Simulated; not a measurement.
# How long does r²SCAN take for CH5BFSi?

CH5BFSi has 9 atoms, and is taken here as neutral and with spin multiplicity 2. A run at the r²SCAN-D4/def2-SVP level (85 basis functions) finished in 2.3 s, on 2 threads of an Arm Neoverse V1. Every run below took under ten seconds.

Neighbour distances include: Si–C 1.90 Å, B–Si 2.37 Å, B–F 1.34 Å, B–C 1.57 Å. Single points, computed with an electronic-structure code. Settings: unrestricted. Each run used 2 threads of an Arm Neoverse V1.

| Method | Basis | Energy (hartree) | Wall time | Notes |
| --- | --- | --- | --- | --- |
| r²SCAN-D4 | def2-SVP (85 functions) | −454.96974 | 2.3 s | no search from other starts |
| HF | STO-3G (29 functions) | −448.32305 | 0.14 s |  |

No ratio is drawn from the two times, since the runs differ in settings.

The r²SCAN-D4/def2-SVP run was launched with `dft run input.yaml --threads 2 --pin off --max-ram 4350MiB --events-out events.jsonl --progress --plain --runs-dir runs`.

Times are wall-clock times, each measured once on a shared host, where other jobs can slow it. The program was a development build of December 2026, and later builds may differ in speed. Unless noted, its times include a search for a lower state from other starts. The results hold for the settings shown, and need not be converged.
